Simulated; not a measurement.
# What PBE and r²SCAN cost for Cs2Ir2B3Bi2

The system is a crystal of composition Cs2Ir2B3Bi2. A run at the r²SCAN level (9 atoms, 8×8×4 k mesh) finished in 2.2 min, on 1 thread of an Intel Xeon at 2.5 GHz (Skylake/Cascade Lake).

Cell: 9 atoms, space group P4/mmm, edges of 4.247, 4.247 and 13.766 Å, angles of 90°, 27.59 Å³ per atom. Single points with forces and stress, computed with an electronic-structure code. Settings: an 8×8×4 k mesh; no spin polarisation. Each one ran with 1 thread of an Intel Xeon at 2.5 GHz (Skylake/Cascade Lake).
- PBE (plane waves to 420 eV with PAW; also bands on a path, DOS, Bader charges, populations and fields on a grid): 6.6 min; no gap, pressure 0.0 GPa, largest force 0.004 eV/Å
- r²SCAN (plane waves to 500 eV with PAW): 2.2 min; no gap, pressure −1.1 GPa, largest force 0.040 eV/Å

No cost ratio is given, since the runs differ in settings.

The r²SCAN run was launched with `dft run input.yaml --threads 1 --pin off --max-ram 2560MiB --backend cpu --events-out ev --progress --plain --runs-dir out`.

Times are wall-clock times, each measured once on a shared host, where other jobs can slow it. The times of the program are those of a development build of December 2026. Results belong to these settings; their convergence is not shown here.
